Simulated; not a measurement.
# C5H6F2O at 3 levels of theory: results, times and hardware

C5H6F2O (SMILES FC1CCC2(F)OC12) has 14 atoms, and is taken here as neutral and with spin multiplicity 1. A run at the CCSD(T)/def2-SVP level (142 basis functions) finished in 38 s, on 4 threads of an Arm Neoverse V1. Every run below took under a minute.

Neighbour distances: C–F 1.35 to 1.38 Å, C–O 1.39 to 1.46 Å, C–C 1.46 to 1.54 Å, C–H 1.10 to 1.11 Å. Single points, run with an electronic-structure code. Each one ran with 4 threads of an Arm Neoverse V1.

| Method | Basis | Energy (hartree) | Correlation energy (hartree) | Wall time | Notes |
| --- | --- | --- | --- | --- | --- |
| MP2 | def2-TZVPP (332 functions) | −468.26407 | −1.54497 | 9.0 s | 8 frozen orbitals |
| CCSD(T) | def2-SVP (142 functions) | −467.46878 | −1.30592 | 38 s | 8 frozen orbitals |

No cost ratio is given, since the runs differ in settings.

Another geometry was used too. Neighbour distances: C–F 1.35 to 1.37 Å, C–O 1.37 to 1.42 Å, C–C 1.46 to 1.54 Å, C–H 1.08 to 1.10 Å. Single point, computed with an electronic-structure code. Settings: def2-SVP (142 functions); no search from other starts. r²SCAN-D4 took 1.8 s on 4 threads of an Arm Neoverse V1. Result: energy −468.42346 hartree.

The CCSD(T)/def2-SVP run was launched with `dft run input.yaml --threads 4 --pin off --max-ram 7830MiB --events-out events.jsonl --progress --plain --runs-dir runs`.

Times are wall-clock times, each measured once on a shared host, where other jobs can slow it. The times of the program are those of a development build of December 2026. Unless noted, its times include a search for a lower state from other starts. The results hold for the settings shown, and need not be converged.
